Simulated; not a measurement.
# How long does HSE06 take for In4Se2S2?

The system is an interface cell of composition In4Se2S2. A run at the HSE06 level (8 atoms, 6×6×1 k mesh) took 3.5 min, on 2 threads of an Intel Xeon Platinum 8259CL (Cascade Lake). Every run below took under five minutes.

Cell: 8 atoms, edges of 3.892, 3.892 and 28.760 Å, angles of 90°, 90° and 120°. Single points, computed with an electronic-structure code. Settings: plane waves to 420 eV with PAW; no spin polarisation. Each one ran with 2 threads of an Intel Xeon Platinum 8259CL (Cascade Lake).

| Method | k mesh | Gap (eV) | Largest force (eV/Å) | Wall time | Notes |
| --- | --- | --- | --- | --- | --- |
| PBEsol | 12×12×1 | 1.16 | 0.044 | 23 s | also forces |
| HSE06 | 6×6×1 | 2.06 | – | 3.5 min | also fields on a grid |

No cost ratio is given, since the runs differ in settings.

The HSE06 run was launched with `dft run input.yaml --threads 2 --pin off --max-ram 5120MiB --backend cpu --events-out ev --progress --plain --runs-dir out`.

Times are wall-clock times, each measured once on a shared host, where other jobs can slow it. The times of the program are those of a development build of December 2026. Gaps lie between the cell's highest filled and lowest empty level on the k mesh. The results hold for the settings shown, and need not be converged.
